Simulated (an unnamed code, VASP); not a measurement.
# Sn2O4 at 3 levels of theory: results, times and hardware

The system is an interface cell of composition Sn2O4. A run at the HSE06 level (6 atoms, 4×4×2 k mesh) took 31 min in VASP, with 1 MPI rank on an Intel Xeon (Emerald Rapids).

Cell: 6 atoms, edges of 4.591, 4.591 and 3.311 Å, angles of 90°. Single points with forces and stress, run with VASP 6.6.1. Settings: no spin polarisation.

| Method | Basis | k mesh | Gap (eV) | Largest force (eV/Å) | Wall time | Hardware |
| --- | --- | --- | --- | --- | --- | --- |
| PBEsol | PAW (O, Sn_d), 520 eV | 5×5×4 | 1.27 | 0.002 | 79 s | 1 MPI rank, Intel Xeon Platinum 8259CL (Cascade Lake) |
| r²SCAN | PAW (O, Sn_d), 580 eV | 4×4×2 | 2.07 | 0.212 | 69 s | 1 MPI rank, Intel Xeon |
| HSE06 | PAW (O, Sn_d), 520 eV | 4×4×2 | 3.12 | 0.219 | 31 min | 1 MPI rank, Intel Xeon (Emerald Rapids) |

No ratio to PBEsol is drawn for r²SCAN or HSE06, since the runs differ in hardware and settings. The times of r²SCAN and HSE06 include a first step with PBE, which took 18 s and 14 s.

The cell is the same as above. Single points with forces, populations and analysis of states, run with the unnamed code. Settings: a 4×4×2 k mesh; no spin polarisation. Hardware for each run: one NVIDIA GB300 GPU and 8 threads of an Arm Neoverse V2.

| Method | Basis | Gap (eV) | Largest force (eV/Å) |
| --- | --- | --- | --- |
| r²SCAN | PAW, 500 eV | 2.04 | 0.225 |
| HSE06 | PAW, 420 eV | 3.13 | 0.216 |

Each step of the HSE06 (VASP) run was launched with `mpirun -np 1 vasp_std > vasp.out`.

Each time is the wall time of a single run on a shared host, where other jobs can slow it. Gaps lie between the cell's highest filled and lowest empty level on the k mesh. The 4×4×2 mesh is coarse, and a denser one would cost more. Results belong to these settings; their convergence is not shown here.
